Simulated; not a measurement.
What PBE and HSE06 cost for Cd47S49

The system is a supercell of composition Cd47S49 with a charge of −1 per cell. A run at the HSE06 level (96 atoms, 1×1×1 shifted k mesh) took 3.0 min, on one NVIDIA H100 GPU and 4 threads of an AMD EPYC 7R13 (Zen 3), building on an earlier run.

Cell: 96 atoms, edges of 14.424, 14.424 and 13.535 Å, angles of 90°, 90° and 120°, 25.40 Å³ per atom. Single points with forces, run with an electronic-structure code. Settings: a 1×1×1 shifted k mesh; spin-polarised; total moment held. Hardware for each run: one NVIDIA H100 GPU and 4 threads of an AMD EPYC 7R13 (Zen 3).

Method  Basis                         Gap (eV)  Largest force (eV/Å)  Net moment (μB)  Wall time  Notes
PBE     PAW (an earlier set), 420 eV  0.47      0.010                 1.00             12 s       started from an earlier run
r²SCAN  PAW (an earlier set), 500 eV  0.79      0.289                 1.00             23 s
HSE06   PAW (an earlier set), 420 eV  –         0.373                 –                3.0 min    started from an earlier run; also populations, field gradients and analysis of states

No ratio to PBE is drawn for r²SCAN or HSE06, since the runs differ in settings. At one k point in this cell, the results of HSE06 may be off.

Times are wall-clock times, each measured once on a shared host, where other jobs can slow it. Other jobs may have used the GPU too. The program was a development build of December 2026, and later builds may differ in speed. With spin, its times can include a search for a lower state. Gaps lie between the cell's highest filled and lowest empty level on the k mesh. Results belong to these settings; their convergence is not shown here.
